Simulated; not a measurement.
# What PBE and CCSDT(Q) cost for As2H

As2H has 3 atoms, and is taken here as neutral and with spin multiplicity 2. A run at the CCSDT(Q)/cc-pVTZ level (100 basis functions) needed 21 s, on one NVIDIA H100 GPU and 2 threads of an AMD EPYC 7R13 (Zen 3). Every run below took under five minutes.

Neighbour distances: As–As 2.22 Å, As–H 1.53 Å. Single points, run with an electronic-structure code.

| Method | Basis | Energy (hartree) | Correlation energy (hartree) | Dipole (D) | Wall time | Hardware | Notes |
| --- | --- | --- | --- | --- | --- | --- | --- |
| PBE | cc-pVDZ (59 functions) | −4471.60092 | – | – | 5.5 s | 1 thread, Arm Neoverse V1 | unrestricted |
| r²SCAN | cc-pVDZ (59 functions) | −4472.24981 | – | 0.46 | 11 s | 1 thread, Arm Neoverse V1 | unrestricted; also forces |
| HF | cc-pVDZ (59 functions) | −4468.92360 | – | – | 4.3 s | 1 thread, Arm Neoverse V1 | unrestricted |
| B3LYP | cc-pVDZ (59 functions) | −4472.35479 | – | – | 5.5 s | 1 thread, Arm Neoverse V1 | unrestricted |
| HSE06 | cc-pVDZ (59 functions) | −4471.73047 | – | – | 6.0 s | 1 thread, Arm Neoverse V1 | unrestricted |
| ωB97X-V | cc-pVDZ (59 functions) | −4471.84463 | – | – | 21 s | 1 thread, Arm Neoverse V1 | unrestricted |
| B2PLYP | cc-pVDZ (59 functions) | −4471.42611 | – | – | 6.5 s | 1 thread, Arm Neoverse V1 | 28 frozen orbitals; unrestricted |
| MP2 | cc-pVDZ (59 functions) | −4469.09835 | −0.19587 | – | 8.0 s | 1 thread, Arm Neoverse V1 | 28 frozen orbitals; restricted open-shell |
| RPA@PBE | cc-pVDZ (59 functions) | −4469.21988 | −0.34450 | – | 8.5 s | 1 thread, Arm Neoverse V1 | 28 frozen orbitals; unrestricted |
| SC-NEVPT2(3,5) | def2-SVP (69 functions) | −4468.61024 | – | – | 29 s | 1 thread, Arm Neoverse V1 | frozen core; restricted open-shell |
| CCSD(T) | cc-pVDZ (59 functions) | −4469.13823 | −0.23576 | – | 25 s | 1 thread, Arm Neoverse V1 | 28 frozen orbitals; restricted open-shell; also forces |
| CCSD(T) | def2-TZVPP (110 functions) | −4469.25471 | −0.29099 | – | 46 s | 1 thread, AMD EPYC 7R13 (Zen 3) | 28 frozen orbitals; restricted open-shell |
| CCSDT(Q) | cc-pVDZ (59 functions) | −4469.14051 | −0.21690 | – | 72 s | 1 thread, Arm Neoverse V1 | 28 frozen orbitals; unrestricted |
| CCSDTQ | STO-3G (37 functions) | −4419.21381 | −0.06518 | – | 31 s | 1 thread, Arm Neoverse V1 | 28 frozen orbitals; unrestricted |

No ratio to PBE/cc-pVDZ is drawn for the higher levels, because of different hardware or settings or searches for a lower state. ⟨S²⟩ of the unrestricted determinant reaches 1.50, against 0.75 for a pure spin state. MP2/cc-pVDZ gives 83 % of the correlation energy of CCSD(T)/cc-pVDZ. The T1 diagnostic reaches 0.084, so coupled cluster is less dependable here than usual.

Another geometry was used too. Neighbour distances: As–As 2.49 Å, As–H 1.53 Å. Single points, run with an electronic-structure code. Settings: cc-pVTZ (100 functions).

| Method | Energy (hartree) | Correlation energy (hartree) | Wall time | Hardware | Notes |
| --- | --- | --- | --- | --- | --- |
| PBE | −4471.73032 | – | 11 s | 1 thread, AMD EPYC 7R13 (Zen 3) | unrestricted |
| BCCD(T) | −4469.32794 | −0.30181 | 13 s | 1 × NVIDIA H100 + 2 threads, AMD EPYC 7R13 (Zen 3) | 28 frozen orbitals; restricted open-shell |
| CCSDT(Q) | −4469.33292 | −0.26302 | 21 s | 1 × NVIDIA H100 + 2 threads, AMD EPYC 7R13 (Zen 3) | 28 frozen orbitals; unrestricted |

No ratio to PBE is drawn for BCCD(T) or CCSDT(Q), since the runs differ in hardware or settings. ⟨S²⟩ of the unrestricted determinant reaches 1.63, against 0.75 for a pure spin state. The T1 diagnostic reaches 0.095, so coupled cluster is less dependable here than usual.

The CCSDT(Q)/cc-pVTZ run was launched with `dft run in.yaml --threads 2 --pin off --events-out ev --progress --plain --max-ram 16896MiB --backend cuda --devices 0, --max-vram 18GiB`.

Each time is the wall time of a single run on a host shared with other jobs, which makes it rough. Other jobs may have used the GPU too. The program was a development build of December 2026, and later builds may differ in speed. Unless noted, its times include a search for a lower state from other starts. The results hold for the settings shown, and need not be converged.
